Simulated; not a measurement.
# What PBE and CCSD(T) cost for B2H3O

B2H3O has 6 atoms, and is taken here as neutral and with spin multiplicity 2. A run at the CCSD(T)/def2-TZVPP level (135 basis functions) needed 12 s, on 2 threads of an Intel Xeon 6975P-C (Granite Rapids). Every run below took under a minute.

Neighbour distances: B–O 1.31 Å, B–B 1.57 Å, O–H 0.96 Å, B–H 1.20 Å. Single points, run with an electronic-structure code. Settings: def2-TZVPP (135 functions); unrestricted. Each run used 2 threads of an Intel Xeon 6975P-C (Granite Rapids).

| Method | Energy (hartree) | Correlation energy (hartree) | Wall time | Notes |
| --- | --- | --- | --- | --- |
| PBE-D4 | −126.57827 | – | 0.80 s |  |
| r²SCAN-D4 | −126.67333 | – | 1.5 s |  |
| B3LYP-D4 | −126.76247 | – | 1.1 s |  |
| PBE0-D4 | −126.59071 | – | 1.1 s |  |
| ωB97M-V | −126.68915 | – | 2.7 s |  |
| CCSD(T) | −126.46893 | −0.46089 | 12 s | 3 frozen orbitals |

No ratio to PBE-D4 is drawn for the higher levels, because of different settings or searches for a lower state.

The CCSD(T) run was launched with `dft run in.yaml --threads 2 --pin off --events-out ev --progress --plain --max-ram 4352MiB`.

Each time is the wall time of a single run on a host shared with other jobs, which makes it rough. The times of the program are those of a development build of December 2026. Unless noted, its times include a search for a lower state from other starts. Results belong to these settings; their convergence is not shown here.
